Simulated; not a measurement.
Timings for C2H6ClFSi: PBE, CCSD(T) and more

C2H6ClFSi (SMILES FC([SiH3])CCl) has 11 atoms, and is taken here as neutral and with spin multiplicity 1. A run at the CCSD(T)/def2-TZVPP level (261 basis functions) took 3.2 min, on 4 threads of an Arm Neoverse V1. Every run below took under five minutes.

Neighbour distances include: C–Cl 1.78 Å, Si–C 1.91 Å, C–F 1.39 Å, C–C 1.50 Å. Single points, computed with an electronic-structure code. Each run used 4 threads of an Arm Neoverse V1.

Method     Basis                       Energy (hartree)  Correlation energy (hartree)  HOMO–LUMO gap (eV)  Dipole (D)  Wall time  Notes
PBE-D4     def2-TZVPP (261 functions)  −928.90161        –                             6.17                2.34        2.8 s      also forces
r²SCAN-D4  def2-TZVPP (261 functions)  −929.29298        –                             6.77                2.50        6.0 s      also forces
PBE0-D4    def2-TZVPP (261 functions)  −928.97956        –                             8.56                –           3.5 s
ωB97M-V    def2-TZVPP (261 functions)  −929.32355        –                             12.52               2.53        13 s       also forces
ωB97X-V    def2-TZVPP (261 functions)  −929.27263        –                             13.00               –           8.5 s
B2PLYP     def2-TZVPP (261 functions)  −929.05847        –                             –                   –           6.5 s      13 frozen orbitals
MP2        def2-QZVPP (491 functions)  −928.19361        −0.98224                      –                   –           34 s       13 frozen orbitals
CCSD(T)    def2-TZVPP (261 functions)  −928.17983        −0.99825                      –                   –           3.2 min    13 frozen orbitals

With matching settings and hardware, r²SCAN-D4/def2-TZVPP took about 2.2 times as long as PBE-D4/def2-TZVPP, and ωB97M-V/def2-TZVPP about 4.5 times. No ratio to PBE-D4/def2-TZVPP is drawn for the other higher levels, since the runs differ in settings.

The CCSD(T)/def2-TZVPP run was launched with:
    dft run in.yaml --threads 4 --pin off --events-out ev --progress --plain --max-ram 10444MiB

Each time is the wall time of a single run on a shared host, where other jobs can slow it. The program was a development build of December 2026, and later builds may differ in speed. Unless noted, its times include a search for a lower state from other starts. The results hold for the settings shown, and need not be converged.
